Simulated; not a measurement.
# What PBE and r²SCAN cost for SrPdO2

The system is a crystal of composition SrPdO2. A run at the r²SCAN level (4 atoms, 10×10×10 k mesh) took 27 s, on 1 thread of an Intel Xeon Platinum 8259CL (Cascade Lake).

Starting cell: 4 atoms, space group P4/mmm, edges of 4.080, 4.080 and 3.476 Å, angles of 90°, 14.46 Å³ per atom. Relaxation of cell and atoms, run with an electronic-structure code. Settings: plane waves to 420 eV with PAW; a 10×10×10 k mesh; no spin polarisation. PBE took 55 s on 1 thread of an Intel Xeon Platinum 8259CL (Cascade Lake). Result: relaxed volume 14.52 Å³/atom, no gap.

Another cell: 4 atoms, space group P4/mmm, edges of 4.090, 4.090 and 3.471 Å, angles of 90°, 14.52 Å³ per atom. Single point with forces and stress, computed with an electronic-structure code. Settings: plane waves to 500 eV with PAW; a 10×10×10 k mesh; no spin polarisation. r²SCAN took 27 s on 1 thread of an Intel Xeon Platinum 8259CL (Cascade Lake). Result: no gap, pressure −3.5 GPa.

The r²SCAN run was launched with `dft run input.yaml --threads 1 --pin off --max-ram 2560MiB --backend cpu --events-out ev --progress --plain --runs-dir out`.

Times are wall-clock times, each measured once on a host shared with other jobs, which makes it rough. The times of the program are those of a development build of December 2026. The results hold for the settings shown, and need not be converged.
